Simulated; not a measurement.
# Timings for Al3H2: PBE, CCSD(T) and more

Al3H2 has 5 atoms, and is taken here as neutral and with spin multiplicity 4, which need not be its ground state. A run at the CCSD(T)/def2-TZVPP level (154 basis functions) took 14 s, on 4 threads of an Arm Neoverse V1, building on an earlier run. Every run below took under a minute.

Neighbour distances: Al–Al 2.42 to 2.74 Å, Al–H 1.59 Å. Single points, computed with an electronic-structure code. Settings: unrestricted; no search from other starts. Each one ran with 4 threads of an Arm Neoverse V1.

| Method | Basis | Energy (hartree) | Correlation energy (hartree) | Wall time | Notes |
| --- | --- | --- | --- | --- | --- |
| LDA | def2-TZVP (123 functions) | −725.24966 | – | 0.70 s | started from an earlier run |
| PBE-D4 | def2-TZVP (123 functions) | −728.01606 | – | 1.4 s | started from an earlier run |
| r²SCAN-D4 | def2-TZVP (123 functions) | −728.33795 | – | 3.8 s | started from an earlier run |
| HF | 6-31G (43 functions) | −726.75104 | – | 0.20 s |  |
| LC-ωPBE | def2-TZVP (123 functions) | −728.14491 | – | 2.0 s | started from an earlier run |
| r²SCANh-D4 | def2-TZVP (123 functions) | −728.33201 | – | 4.1 s | started from an earlier run |
| ωB97M-V | def2-TZVP (123 functions) | −728.34317 | – | 6.0 s | started from an earlier run |
| MP2 | def2-TZVP (123 functions) | −727.03472 | −0.17521 | 0.85 s | 15 frozen orbitals; started from an earlier run |
| RPA@PBE | def2-TZVP (123 functions) | −727.21978 | −0.40158 | 1.9 s | 15 frozen orbitals; started from an earlier run |
| CCSD(T) | def2-TZVPP (154 functions) | −727.09553 | −0.23550 | 14 s | 15 frozen orbitals; started from an earlier run |

No ratio to PBE-D4/def2-TZVP is drawn for the higher levels, because of different settings or a start from an earlier run.

The CCSD(T)/def2-TZVPP run was launched with `dft run in.yaml --threads 4 --pin off --events-out ev --progress --plain --max-ram 3916MiB`.

Each time is the wall time of a single run on a shared host, where other jobs can slow it. The times of the program are those of a development build of December 2026. The results hold for the settings shown, and need not be converged.
